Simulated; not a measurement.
# CaB2H8: results and run times by method

The system is a periodic cell of composition CaB2H8. A run at the r²SCAN level (22 atoms, 5×5×4 k mesh) needed 32 s, on 1 thread of an Intel Xeon Platinum 8488C (Sapphire Rapids).

Cell: 22 atoms, edges of 5.805, 5.805 and 7.754 Å, angles of 107.9°, 107.9° and 99.8°, 10.28 Å³ per atom. Single points with forces, stress, populations and field gradients, computed with an electronic-structure code. Settings: a 5×5×4 k mesh; no spin polarisation. Each one ran with 1 thread of an Intel Xeon Platinum 8488C (Sapphire Rapids).
- LDA (plane waves to 420 eV with PAW; also fields on a grid): 19 s; gap 4.68 eV, pressure −2.8 GPa, largest force 0.116 eV/Å
- r²SCAN (plane waves to 500 eV with PAW): 32 s; gap 5.57 eV, pressure −1.7 GPa, largest force 0.143 eV/Å

No ratio is drawn from the two times, since the runs differ in settings.

The r²SCAN run was launched with `dft run input.yaml --threads 1 --pin off --max-ram 2560MiB --backend cpu --events-out ev --progress --plain --runs-dir out`.

Each time is the wall time of a single run on a shared host, where other jobs can slow it. The program was a development build of December 2026, and later builds may differ in speed. Gaps are read on the k mesh, which can miss the band edges. Results belong to these settings; their convergence is not shown here.
